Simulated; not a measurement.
# GaAsH6O2 at 12 levels of theory: results, times and hardware

GaAsH6O2 has 10 atoms, and is taken here as neutral and with spin multiplicity 1. A run at the CCSD(T)/def2-TZVPP level (242 basis functions) finished in 74 s, on 8 threads of an Intel Xeon Platinum 8488C (Sapphire Rapids). Every run below took under five minutes.

Neighbour distances include: Ga–As 2.76 Å, Ga–O 1.80 to 1.81 Å, As–H 1.51 Å, Ga–H 1.56 Å. The geometry need not be a minimum. Single points, run with an electronic-structure code. Each run used 8 threads of an Intel Xeon Platinum 8488C (Sapphire Rapids).

| Method | Basis | Energy (hartree) | Correlation energy (hartree) | HOMO–LUMO gap (eV) | Wall time | Notes |
| --- | --- | --- | --- | --- | --- | --- |
| LDA | def2-TZVPP (242 functions) | −4307.46838 | – | – | 0.70 s |  |
| PBE-D4 | def2-TZVPP (242 functions) | −4314.11381 | – | – | 0.95 s |  |
| B97M-V | def2-TZVPP (242 functions) | −4314.07687 | – | – | 2.9 s |  |
| r²SCAN-D4 | def2-TZVPP (242 functions) | −4314.81322 | – | – | 1.4 s |  |
| HF | STO-3G (52 functions) | −4261.34456 | – | – | 0.20 s |  |
| B3LYP-D4 | def2-TZVPP (242 functions) | −4315.01596 | – | – | 1.4 s |  |
| PBE0-D4 | def2-TZVPP (242 functions) | −4314.21908 | – | 7.67 | 1.6 s |  |
| ωB97M-V | def2-TZVPP (242 functions) | −4314.61313 | – | – | 3.4 s |  |
| B2PLYP | def2-TZVPP (242 functions) | −4314.06761 | – | – | 2.6 s | 20 frozen orbitals |
| MP2 | def2-QZVPP (472 functions) | −4312.46399 | −1.58432 | – | 11 s | 20 frozen orbitals |
| RPA@PBE | def2-TZVPP (242 functions) | −4312.28022 | −1.57875 | – | 2.3 s | 20 frozen orbitals |
| CCSD(T) | def2-TZVPP (242 functions) | −4311.85316 | −1.06724 | – | 74 s | 20 frozen orbitals |

On like hardware and at like settings, B2PLYP/def2-TZVPP took about 0.90 times as long as B97M-V/def2-TZVPP, RPA@PBE/def2-TZVPP about 0.81 times and CCSD(T)/def2-TZVPP about 26 times. A ratio under one can come from fewer iterations or a quieter host. No ratio to B97M-V/def2-TZVPP is drawn for MP2/def2-QZVPP, since the runs differ in settings.

The CCSD(T)/def2-TZVPP run was launched with `dft run in.yaml --threads 8 --pin off --events-out ev --progress --plain --max-ram 19148MiB`.

Times are wall-clock times, each measured once on a host shared with other jobs, which makes it rough. The program was a development build of December 2026, and later builds may differ in speed. Unless noted, its times include a search for a lower state from other starts. Results belong to these settings; their convergence is not shown here.
